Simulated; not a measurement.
# What PBE and CCSD(T) cost for BSiH4OF

BSiH4OF has 8 atoms, and is taken here with a charge of −1 and with spin multiplicity 2. A run at the CCSD(T)/def2-SVP level (80 basis functions) took 11 s, on 1 thread of an Intel Xeon 6975P-C (Granite Rapids).

Neighbour distances include: Si–O 1.69 Å, B–Si 2.25 Å, B–F 1.39 Å, B–O 1.44 Å. Single points, run with an electronic-structure code. Settings: def2-SVP (80 functions); unrestricted. Hardware for each run: 1 thread of an Intel Xeon 6975P-C (Granite Rapids).

| Method | Energy (hartree) | Correlation energy (hartree) | Wall time | Notes |
| --- | --- | --- | --- | --- |
| PBE | −491.28603 | – | 1.4 s |  |
| SVWN5 | −489.02732 | – | 0.72 s |  |
| r²SCAN | −491.53876 | – | 3.9 s |  |
| HF | −490.06618 | – | 0.62 s |  |
| B3LYP | −491.68478 | – | 1.9 s |  |
| PBE0-D4 | −491.32864 | – | 2.2 s |  |
| ωB97M-V | −491.56055 | – | 7.5 s |  |
| B2PLYP | −491.35214 | – | 2.5 s | 8 frozen orbitals |
| MP2 | −490.63526 | −0.56908 | 0.99 s | 8 frozen orbitals |
| RPA@PBE | −490.94245 | −0.92068 | 2.3 s | 8 frozen orbitals |
| CCSD(T) | −490.68359 | −0.61741 | 11 s | 8 frozen orbitals |

No ratio to PBE is drawn for the higher levels, because of different settings or searches for a lower state. MP2 gives 92 % of the correlation energy of CCSD(T).

The CCSD(T) run was launched with `dft run molecule.yaml --threads 1 --pin off --max-ram 3480MiB --events-out events.jsonl --progress --plain --runs-dir runs`.

Times are wall-clock times, each measured once on a host shared with other jobs, which makes it rough. The program was a development build of December 2026, and later builds may differ in speed. Unless noted, its times include a search for a lower state from other starts. The results hold for the settings shown, and need not be converged.
